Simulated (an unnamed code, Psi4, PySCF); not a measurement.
# MoH2O4 at 20 levels of theory: results, times and hardware

MoH2O4 (SMILES [O]=[Mo](=[O])([OH])[OH]) has 7 atoms, and is taken here as neutral and with spin multiplicity 1. A run at the CCSD(T)/def2-TZVPP level (208 basis functions) needed 2.6 min in the unnamed code, on 4 threads of an Arm Neoverse V1.

Neighbour distances: Mo–O 1.68 to 1.87 Å, O–H 0.96 Å. Single points, computed with the unnamed code. Settings: core potential. Each one ran with 4 threads of an Arm Neoverse V1.

| Method | Basis | Energy (hartree) | Correlation energy (hartree) | HOMO–LUMO gap (eV) | Dipole (D) | Wall time | Notes |
| --- | --- | --- | --- | --- | --- | --- | --- |
| BLYP-D4 | def2-TZVPP (208 functions) | −370.61849 | – | 4.60 | – | 1.9 s |  |
| revPBE-D4 | def2-TZVPP (208 functions) | −370.63624 | – | 4.62 | – | 1.8 s |  |
| B97M-V | def2-TZVPP (208 functions) | −370.54983 | – | 5.18 | – | 8.0 s |  |
| r²SCAN-D4 | def2-TZVPP (208 functions) | −370.54611 | – | 5.04 | 2.54 | 3.8 s | also forces |
| HSE06-D4 | def2-TZVPP (208 functions) | −370.28333 | – | 6.24 | – | 2.7 s |  |
| LC-ωPBE | def2-TZVPP (208 functions) | −370.44573 | – | 12.10 | – | 2.2 s |  |
| PBE0-D4 | def2-TZVPP (208 functions) | −370.29663 | – | 7.03 | – | 2.3 s |  |
| B2PLYP | def2-TZVPP (208 functions) | −370.37403 | – | – | – | 4.9 s | 4 frozen orbitals |
| MP2 | def2-QZVPP (369 functions) | −370.09575 | −1.70446 | – | – | 13 s | 4 frozen orbitals |
| RPA@PBE | def2-TZVPP (208 functions) | −370.49661 | −2.21675 | – | – | 4.5 s | 4 frozen orbitals |
| CCSD(T) | def2-TZVPP (208 functions) | −369.95047 | −1.57838 | – | – | 2.6 min | 4 frozen orbitals |

With matching settings and hardware, B2PLYP/def2-TZVPP took about 2.7 times as long as BLYP-D4/def2-TZVPP, RPA@PBE/def2-TZVPP about 2.4 times and CCSD(T)/def2-TZVPP about 84 times. No ratio to BLYP-D4/def2-TZVPP is drawn for r²SCAN-D4/def2-TZVPP or MP2/def2-QZVPP, since the runs differ in settings.

Neighbour distances: Mo–O 1.68 to 1.87 Å, O–H 0.96 Å. Single points, computed with Psi4 1.11. Settings: def2-SVP (97 functions); core potential.

| Method | Energy (hartree) | Correlation energy (hartree) | HOMO–LUMO gap (eV) | Dipole (D) | Hardware | Notes |
| --- | --- | --- | --- | --- | --- | --- |
| revPBE | −370.21902 | – | 4.60 | 2.52 | 1 thread, Intel Xeon 6975P-C (Granite Rapids) | also forces |
| TPSS | −370.27948 | – | 4.75 | 2.57 | 1 thread, Intel Xeon 6975P-C (Granite Rapids) | also forces |
| HF | −367.94670 | – | 14.69 | 2.77 | 1 thread, Intel Xeon Platinum 8259CL (Cascade Lake) | also forces |
| HSE06 | −369.91680 | – | 6.21 | 2.57 | 1 thread, Intel Xeon 6975P-C (Granite Rapids) | also forces |
| B2PLYP | −369.85038 | – | – | – | 1 thread, Intel Xeon 6975P-C (Granite Rapids) | 4 frozen orbitals; density fitting for correlation |
| MP2 | −369.16974 | −1.22304 | – | – | 1 thread, Intel Xeon Platinum 8259CL (Cascade Lake) | 4 frozen orbitals |
| MP3 | −369.03361 | −1.08691 | – | – | 1 thread, Intel Xeon Platinum 8259CL (Cascade Lake) | 4 frozen orbitals |
| CCSD | −369.09027 | −1.14357 | – | – | 1 thread, Intel Xeon Platinum 8259CL (Cascade Lake) | 4 frozen orbitals |

MP2 gives 107 % of the correlation energy of CCSD.

The geometry is the same as just above. Single points, run with PySCF 2.14.0. Settings: def2-SVP (97 functions); core potential.

| Method | Energy (hartree) | Correlation energy (hartree) | HOMO–LUMO gap (eV) | Dipole (D) | Hardware | Notes |
| --- | --- | --- | --- | --- | --- | --- |
| PBE | −369.98188 | – | 4.60 | 2.54 | 1 thread, Intel Xeon at 2.7 GHz |  |
| r²SCAN | −370.13775 | – | 4.99 | 2.59 | 1 thread, Intel Xeon at 2.7 GHz |  |
| HF | −367.94670 | – | 14.69 | 2.77 | 1 thread, Arm Neoverse V2 | also forces |
| B3LYP | −370.24590 | – | 6.49 | 2.56 | 1 thread, Intel Xeon at 2.7 GHz |  |
| CCSD(T) | −369.15082 | −1.20412 | – | – | 1 thread, Intel Xeon at 2.7 GHz | 4 frozen orbitals |

The CCSD(T)/def2-TZVPP run was launched with `dft run in.yaml --threads 4 --pin off --events-out ev --progress --plain --max-ram 10444MiB`.

Each time is the wall time of a single run on a host shared with other jobs, which makes it rough. The times of the unnamed code are those of a development build of December 2026. Unless noted, its times include a search for a lower state from other starts. Results belong to these settings; their convergence is not shown here.
